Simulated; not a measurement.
What LDA and CCSD(T) cost for C5H3AlF6O4

C5H3AlF6O4 (SMILES [OH][Al-]1([OH])[O]C(C(F)(F)F)=CC(C(F)(F)F)=[O+]1) has 19 atoms, and is taken here as neutral and with spin multiplicity 1. A run at the CCSD(T)/def2-TZVPP level (549 basis functions) took 1.7 min, on one NVIDIA H100 GPU and 11 threads of an AMD EPYC 7R13 (Zen 3). Every run below took under five minutes.

Neighbour distances include: Al–O 1.69 to 1.84 Å, C–F 1.33 Å, C–O 1.26 Å, C–C 1.39 to 1.53 Å. Single points, run with an electronic-structure code. Each run used one NVIDIA H100 GPU and 11 threads of an AMD EPYC 7R13 (Zen 3).

Method     Basis                        Energy (hartree)  Correlation energy (hartree)  HOMO–LUMO gap (eV)  Dipole (D)  Wall time  Notes
LDA        def2-TZVPP (549 functions)   −1326.78434       –                             2.71                –           2.2 s
BLYP-D4    def2-TZVPP (549 functions)   −1335.33275       –                             2.80                –           2.1 s
B97M-V     def2-TZVPP (549 functions)   −1335.08417       –                             3.32                –           3.0 s
r²SCAN-D4  def2-TZVPP (549 functions)   −1334.93778       –                             3.16                2.00        2.7 s      also forces
BHLYP-D4   def2-TZVPP (549 functions)   −1334.98343       –                             7.25                –           2.3 s
HSE06-D4   def2-TZVPP (549 functions)   −1334.17911       –                             4.40                –           2.6 s
PBE0-D4    def2-TZVPP (549 functions)   −1334.23218       –                             5.19                –           2.2 s
PBE-QIDH   def2-TZVPP (549 functions)   −1333.98479       –                             –                   –           3.3 s      20 frozen orbitals
MP2        def2-QZVPP (1015 functions)  −1333.39017       −3.53134                      –                   –           6.0 s      20 frozen orbitals
RPA@PBE    def2-TZVPP (549 functions)   −1334.48716       −4.88877                      –                   –           4.2 s      20 frozen orbitals
CCSD(T)    def2-TZVPP (549 functions)   −1333.19039       −3.38683                      –                   –           1.7 min    20 frozen orbitals

No ratio to LDA/def2-TZVPP is drawn for the higher levels, because of different settings or a GPU on a shared host.

The CCSD(T)/def2-TZVPP run was launched with:
    dft run in.yaml --threads 11 --pin off --events-out ev --progress --plain --max-ram 166912MiB --backend cuda --devices 0, --max-vram 75GiB

Times are wall-clock times, each measured once on a host shared with other jobs, which makes it rough. The program was a development build of December 2026, and later builds may differ in speed. Unless noted, its times include a search for a lower state from other starts. Results belong to these settings; their convergence is not shown here.
